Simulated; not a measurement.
# The cost of calculations on C2H5BN

C2H5BN (SMILES BC(=[CH-])N) has 9 atoms, and is taken here with a charge of −1 and with spin multiplicity 1. A run at the B3LYP-D4/def2-TZVPPD level (233 basis functions) finished in 4.4 s, on 2 threads of an Arm Neoverse V1.

Neighbour distances include: C–N 1.41 Å, C–C 1.36 Å, B–C 1.50 Å, N–H 1.01 to 1.02 Å. Single points, run with an electronic-structure code. Settings: def2-TZVPPD (233 functions). Hardware for each run: 2 threads of an Arm Neoverse V1.

| Method | Energy (hartree) | HOMO–LUMO gap (eV) | Wall time |
| --- | --- | --- | --- |
| PBE-D4 | −158.60171 | – | 2.9 s |
| r²SCAN-D4 | −158.70971 | – | 6.5 s |
| B3LYP-D4 | −158.83024 | – | 4.4 s |
| PBE0-D4 | −158.61067 | 3.59 | 3.5 s |
| ωB97M-V | −158.72944 | – | 12 s |

With matching settings and hardware, r²SCAN-D4 took about 2.2 times as long as PBE-D4, and ωB97M-V about 4.1 times. The highest filled level lies above zero in at least one run, where the extra charge is then held only by the finite basis.

The B3LYP-D4 run was launched with `dft run in.yaml --threads 2 --pin off --events-out ev --progress --plain --max-ram 4352MiB`.

Times are wall-clock times, each measured once on a shared host, where other jobs can slow it. The times of the program are those of a development build of December 2026. Unless noted, its times include a search for a lower state from other starts. Results belong to these settings; their convergence is not shown here.
